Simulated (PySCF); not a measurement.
# C8H8ClP at 2 levels of theory: results, times and hardware

C8H8ClP (SMILES Clc1pcccc1C1CC1) has 18 atoms, and is taken here as neutral and with spin multiplicity 1. An NMR calculation at the PBE0/pcSseg-1 level (224 basis functions) took 44 s in PySCF, on 1 thread of an Intel Xeon Platinum 8488C (Sapphire Rapids). Every run below took under five minutes.

Neighbour distances: C–Cl 1.74 Å, C–P 1.73 to 1.75 Å, C–C 1.39 to 1.50 Å, C–H 1.09 to 1.10 Å. NMR calculations, computed with PySCF 2.14.0 (with in-house routines). Settings: pcSseg-1 (224 functions); density fitting. Hardware for each run: 1 thread of an Intel Xeon Platinum 8488C (Sapphire Rapids).
- PBE: 64 s; mean C shielding 79.8 ppm, mean H shielding 27.60 ppm, HOMO–LUMO gap 3.64 eV
- PBE0 (continuum solvent, water): 44 s; mean C shielding 82.4 ppm, mean H shielding 27.39 ppm, HOMO–LUMO gap 5.40 eV

No cost ratio is given, since the runs differ in settings.

Each time is the wall time of a single run on a shared host, where other jobs can slow it. The results hold for the settings shown, and need not be converged.
